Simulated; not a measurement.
# The cost of calculations on C2H10ClFSi3

C2H10ClFSi3 (SMILES FC(C[SiH3])[SiH2][SiH2]Cl) has 17 atoms, and is taken here as neutral and with spin multiplicity 1. A run at the CCSD(T)/def2-SVP level (164 basis functions) finished in 47 s, on 4 threads of an Arm Neoverse V1. Every run below took under a minute.

Neighbour distances include: Si–Cl 2.10 Å, Si–Si 2.35 Å, Si–C 1.90 to 1.92 Å, C–F 1.42 Å. Single points, run with an electronic-structure code. Each one ran with 4 threads of an Arm Neoverse V1.
- MP2 (def2-TZVPP, 401 functions; 23 frozen orbitals): 19 s; energy −1508.60541 hartree, correlation energy −1.15609 hartree
- CCSD(T) (def2-SVP, 164 functions; 23 frozen orbitals): 47 s; energy −1507.78932 hartree, correlation energy −1.01729 hartree

No ratio is drawn from the two times, since the runs differ in settings.

Another geometry was used too. Neighbour distances include: Si–Cl 2.03 Å, Si–Si 2.32 Å, Si–C 1.91 to 1.93 Å, C–F 1.40 Å. Single point, run with an electronic-structure code. Settings: def2-SVP (164 functions); no search from other starts. r²SCAN-D4 took 3.3 s on 4 threads of an Arm Neoverse V1. Result: energy −1510.02027 hartree.

The CCSD(T)/def2-SVP run was launched with `dft run input.yaml --threads 4 --pin off --max-ram 7830MiB --events-out events.jsonl --progress --plain --runs-dir runs`.

Times are wall-clock times, each measured once on a shared host, where other jobs can slow it. The program was a development build of December 2026, and later builds may differ in speed. Unless noted, its times include a search for a lower state from other starts. The results hold for the settings shown, and need not be converged.
